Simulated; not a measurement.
GaH2SOCl at 7 levels of theory: results, times and hardware

GaH2SOCl (SMILES [OH][Ga]([SH])[Cl]) has 6 atoms, and is taken here as neutral and with spin multiplicity 1. A run at the CCSD(T)/def2-QZVPP level (346 basis functions) took 7.5 s, on one NVIDIA H100 GPU and 2 threads of an AMD EPYC 7R13 (Zen 3).

Neighbour distances include: Ga–Cl 2.13 Å, Ga–S 2.19 Å, Ga–O 1.77 Å, S–H 1.34 Å. Single points, run with an electronic-structure code.

Method     Basis                       Energy (hartree)  Correlation energy (hartree)  HOMO–LUMO gap (eV)  Dipole (D)  Wall time  Hardware                                            Notes
PBE-D4     def2-TZVPP (191 functions)  −2859.14062       –                             4.77                1.82        2.3 s      2 threads, AMD EPYC 7R13 (Zen 3)                    also forces
r²SCAN-D4  def2-TZVPP (191 functions)  −2859.76552       –                             5.39                1.86        4.5 s      2 threads, AMD EPYC 7R13 (Zen 3)                    also forces
B3LYP-D4   def2-TZVPP (191 functions)  −2859.95566       –                             6.39                1.92        4.6 s      2 threads, AMD EPYC 7R13 (Zen 3)                    also forces
PBE0-D4    def2-TZVPP (191 functions)  −2859.24776       –                             6.98                –           3.1 s      2 threads, AMD EPYC 7R13 (Zen 3)
ωB97M-V    def2-TZVPP (191 functions)  −2859.69627       –                             11.05               1.89        11 s       2 threads, AMD EPYC 7R13 (Zen 3)                    also forces
B2PLYP     def2-TZVPP (191 functions)  −2859.19937       –                             –                   –           5.5 s      2 threads, AMD EPYC 7R13 (Zen 3)                    20 frozen orbitals
CCSD(T)    def2-TZVPP (191 functions)  −2857.39454       −0.88890                      –                   –           2.8 s      1 × NVIDIA H100 + 2 threads, AMD EPYC 7R13 (Zen 3)  20 frozen orbitals
CCSD(T)    def2-QZVPP (346 functions)  −2857.74884       −1.17556                      –                   –           7.5 s      1 × NVIDIA H100 + 2 threads, AMD EPYC 7R13 (Zen 3)  20 frozen orbitals

At the same numerical settings on the same kind of machine, r²SCAN-D4/def2-TZVPP took about 1.9 times as long as PBE-D4/def2-TZVPP, and ωB97M-V/def2-TZVPP about 4.6 times. No ratio to PBE-D4/def2-TZVPP is drawn for some of the others, since the runs differ in hardware or settings.

The CCSD(T)/def2-QZVPP run was launched with:
    dft run in.yaml --threads 2 --pin off --events-out ev --progress --plain --max-ram 20480MiB --backend cuda --devices 0, --max-vram 18GiB

Each time is the wall time of a single run on a shared host, where other jobs can slow it. Other jobs may have used the GPU too. The program was a development build of December 2026, and later builds may differ in speed. Unless noted, its times include a search for a lower state from other starts. The results hold for the settings shown, and need not be converged.
